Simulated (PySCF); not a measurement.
# C7H6BF3O2: results and run times by method

C7H6BF3O2 (SMILES OB(O)c1cccc(C(F)(F)F)c1) has 19 atoms, and is taken here as neutral and with spin multiplicity 1. An NMR calculation at the B3LYP/6-31G* level (194 basis functions) needed 38 s in PySCF, on 1 thread of an Intel Xeon Platinum 8488C (Sapphire Rapids).

Neighbour distances include: C–F 1.34 to 1.35 Å, B–O 1.35 Å, C–C 1.38 to 1.50 Å, B–C 1.58 Å. NMR calculation, run with PySCF 2.14.0 (with in-house routines). Settings: 6-31G* (194 functions); density fitting. B3LYP took 38 s on 1 thread of an Intel Xeon Platinum 8488C (Sapphire Rapids). Result: mean C shielding 66.8 ppm, mean H shielding 26.20 ppm, HOMO–LUMO gap 6.25 eV.

Another geometry was used too. Neighbour distances include: C–F 1.34 to 1.35 Å, B–O 1.37 Å, C–C 1.39 to 1.50 Å, B–C 1.57 Å. Single point, computed with PySCF 2.14.0 (with in-house routines). Settings: ma-def2-SVP (264 functions); density fitting. ωB97X-D3(BJ) took 26 s on 1 thread of an Arm Neoverse V2. Result: energy −744.98699 hartree, HOMO–LUMO gap 10.51 eV, dipole 4.98 D.

Each time is the wall time of a single run on a host shared with other jobs, which makes it rough. Results belong to these settings; their convergence is not shown here.
